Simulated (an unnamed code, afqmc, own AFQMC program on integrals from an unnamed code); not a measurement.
What PBE and CCSD(T) cost for C2H8NSi2

C2H8NSi2 has 13 atoms, and is taken here as neutral and with spin multiplicity 2. A run at the CCSD(T)/def2-TZVPP level (289 basis functions) needed 33 s in the unnamed code, on one NVIDIA H100 GPU and 1 thread of an AMD EPYC 7R13 (Zen 3).

Neighbour distances include: Si–N 1.75 Å, Si–C 1.87 Å, C–C 1.34 Å, Si–H 1.49 to 1.50 Å. Single points, computed with the unnamed code. Settings: unrestricted. Hardware for each run: one NVIDIA H100 GPU and 1 thread of an AMD EPYC 7R13 (Zen 3).

Method   Basis                       Energy (hartree)  Correlation energy (hartree)  Wall time  Notes
PBE      def2-TZVP (215 functions)   −714.32077        –                             5.5 s
r²SCAN   def2-TZVP (215 functions)   −714.67269        –                             6.0 s
B3LYP    def2-TZVP (215 functions)   −714.85697        –                             5.5 s
PBE0     def2-TZVP (215 functions)   −714.39477        –                             8.5 s
ωB97M-V  def2-TZVP (215 functions)   −714.69108        –                             11 s
B2PLYP   def2-TZVP (215 functions)   −714.43809        –                             6.5 s      13 frozen orbitals
MP2      def2-QZVPP (551 functions)  −713.61672        −0.81442                      21 s       13 frozen orbitals
CCSD(T)  def2-TZVPP (289 functions)  −713.63210        −0.85445                      33 s       13 frozen orbitals

No ratio to PBE/def2-TZVP is drawn for the higher levels, because of different settings or searches for a lower state. A busy host probably lengthened the run of PBE0/def2-TZVP.

The geometry is the same as above. Single point, computed with afqmc (an in-house AFQMC program). Settings: def2-SVP (118 functions); unrestricted; 29 correlated electrons; integrals made beforehand. AFQMC/HF (phaseless, with the HF trial state; statistical error 1.46 millihartree) result: energy −713.12000 hartree.

The CCSD(T)/def2-TZVPP run was launched with:
    dft run in.yaml --threads 1 --pin off --events-out ev --progress --plain --max-ram 24576MiB --backend cuda --devices 0, --max-vram 18GiB

Each time is the wall time of a single run on a shared host, where other jobs can slow it. Other jobs may have used the GPU too. The unnamed code was a development build of December 2026, and later builds may differ in speed. Unless noted, its times include a search for a lower state from other starts. The results hold for the settings shown, and need not be converged.
